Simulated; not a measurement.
# What HF and r²SCAN cost for KGeSiH3

KGeSiH3 has 6 atoms, and is taken here as neutral and with spin multiplicity 1. A run at the r²SCAN-D4/def2-SVP level (89 basis functions) took 13 s, on 2 threads of an Intel Xeon at 2.5 GHz (Skylake/Cascade Lake). Every run below took under a minute.

Neighbour distances: K–Ge 4.01 Å, Ge–Si 2.40 Å, K–Si 3.15 Å, Si–H 1.52 Å. No bond of normal length joins KGeSiH, H and H, which come within 2.12 Å. Single points, computed with an electronic-structure code. Each one ran with 2 threads of an Intel Xeon at 2.5 GHz (Skylake/Cascade Lake).
- r²SCAN-D4 (def2-SVP, 89 functions; no search from other starts): 13 s; energy −2967.63181 hartree
- HF (STO-3G, 43 functions): 2.9 s; energy −2931.93726 hartree

No cost ratio is given, since the runs differ in settings. A busy host probably lengthened the runs of r²SCAN-D4/def2-SVP and HF/STO-3G.

The r²SCAN-D4/def2-SVP run was launched with `dft run input.yaml --threads 2 --pin off --max-ram 4350MiB --events-out events.jsonl --progress --plain --runs-dir runs`.

Each time is the wall time of a single run on a host shared with other jobs, which makes it rough. The program was a development build of December 2026, and later builds may differ in speed. Unless noted, its times include a search for a lower state from other starts. Results belong to these settings; their convergence is not shown here.
